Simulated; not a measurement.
What r²SCAN and CCSD(T) cost for AlSiH2O2

AlSiH2O2 has 6 atoms, and is taken here as neutral and with spin multiplicity 2. A run at the CCSD(T)/def2-SVP level (74 basis functions) needed 21 s, on 1 thread of an AMD EPYC (Zen 3). Every run below took under a minute.

Neighbour distances include: Al–Si 2.42 Å, Si–O 1.70 Å, Al–O 1.75 Å, Si–H 1.51 Å. Single points, run with an electronic-structure code. Settings: unrestricted. Each one ran with 1 thread of an AMD EPYC (Zen 3).

Method   Basis                       Energy (hartree)  Correlation energy (hartree)  Dipole (D)  Wall time  Notes
PBE0     def2-TZVPD (184 functions)  −683.36841        –                             1.56        32 s       also forces
MP2      def2-TZVPP (174 functions)  −682.59049        −0.63888                      –           14 s       12 frozen orbitals
CCSD(T)  def2-SVP (74 functions)     −682.09084        −0.53576                      –           21 s       12 frozen orbitals

No ratio to PBE0/def2-TZVPD is drawn for MP2/def2-TZVPP or CCSD(T)/def2-SVP, since the runs differ in settings.

Another geometry was used too. Neighbour distances include: Al–Si 2.42 Å, Si–O 1.70 Å, Al–O 1.74 Å, Si–H 1.46 Å. Single point, computed with an electronic-structure code. Settings: def2-SVP (74 functions); unrestricted; no search from other starts. r²SCAN-D4 took 7.8 s on 1 thread of an AMD EPYC (Zen 3). Result: energy −683.25369 hartree.

The CCSD(T)/def2-SVP run was launched with:
    dft run input.yaml --threads 1 --pin off --max-ram 2610MiB --events-out events.jsonl --progress --plain --runs-dir runs

Times are wall-clock times, each measured once on a shared host, where other jobs can slow it. The program was a development build of December 2026, and later builds may differ in speed. Unless noted, its times include a search for a lower state from other starts. The results hold for the settings shown, and need not be converged.
